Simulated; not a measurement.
# How long does CCSD(T) take for AlPH6O3?

AlPH6O3 (SMILES [OH][AlH-]([OH])[O][PH3+]) has 11 atoms, and is taken here as neutral and with spin multiplicity 1. A run at the CCSD(T)/def2-SVP level (108 basis functions) took 5.7 s, on 2 threads of an Intel Xeon 6975P-C (Granite Rapids). Every run below took under ten seconds.

Neighbour distances include: P–O 1.54 Å, Al–O 1.72 to 1.89 Å, P–H 1.41 to 1.42 Å, Al–H 1.59 Å. Single points, run with an electronic-structure code. Hardware for each run: 2 threads of an Intel Xeon 6975P-C (Granite Rapids).

| Method | Basis | Energy (hartree) | Correlation energy (hartree) | Wall time | Notes |
| --- | --- | --- | --- | --- | --- |
| MP2 | def2-TZVPP (261 functions) | −812.00248 | −0.97986 | 4.2 s | 13 frozen orbitals |
| CCSD(T) | def2-SVP (108 functions) | −811.33055 | −0.81909 | 5.7 s | 13 frozen orbitals |

No ratio is drawn from the two times, since the runs differ in settings.

The CCSD(T)/def2-SVP run was launched with `dft run input.yaml --threads 2 --pin off --max-ram 5220MiB --events-out events.jsonl --progress --plain --runs-dir runs`.

Each time is the wall time of a single run on a shared host, where other jobs can slow it. The times of the program are those of a development build of December 2026. Unless noted, its times include a search for a lower state from other starts. The results hold for the settings shown, and need not be converged.
